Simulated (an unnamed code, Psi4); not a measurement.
# C2H9NSi: results and run times by method

C2H9NSi has 13 atoms, and is taken here with a charge of −1 and with spin multiplicity 2. A run at the PBE0/def2-SVPD level (156 basis functions) finished in 52 s in Psi4, on 1 thread of an AMD EPYC 7R43 (Zen 3).

Neighbour distances: Si–N 1.74 Å, C–N 1.44 Å, Si–H 1.49 to 1.50 Å, C–H 1.10 to 1.11 Å. Single point, run with Psi4 1.11. Settings: def2-SVPD (156 functions); unrestricted; density fitting. PBE0 took 52 s on 1 thread of an AMD EPYC 7R43 (Zen 3). Result: energy −425.33928 hartree.

The highest filled level lies above zero in at least one run, where the extra charge is then held only by the finite basis.

Another geometry was used too. Neighbour distances: Si–N 1.72 Å, C–N 1.44 Å, Si–H 1.49 to 1.50 Å, C–H 1.09 to 1.10 Å. Single point, run with the unnamed code. Settings: aug-cc-pVTZ (395 functions); unrestricted; wPBEh. Result: energy −425.65382 hartree.

The PBE0/def2-SVPD run was launched with `psi4 -n 1 input.inp input.out`.

Each time is the wall time of a single run on a shared host, where other jobs can slow it. The unnamed code was a development build of December 2026. The results hold for the settings shown, and need not be converged.
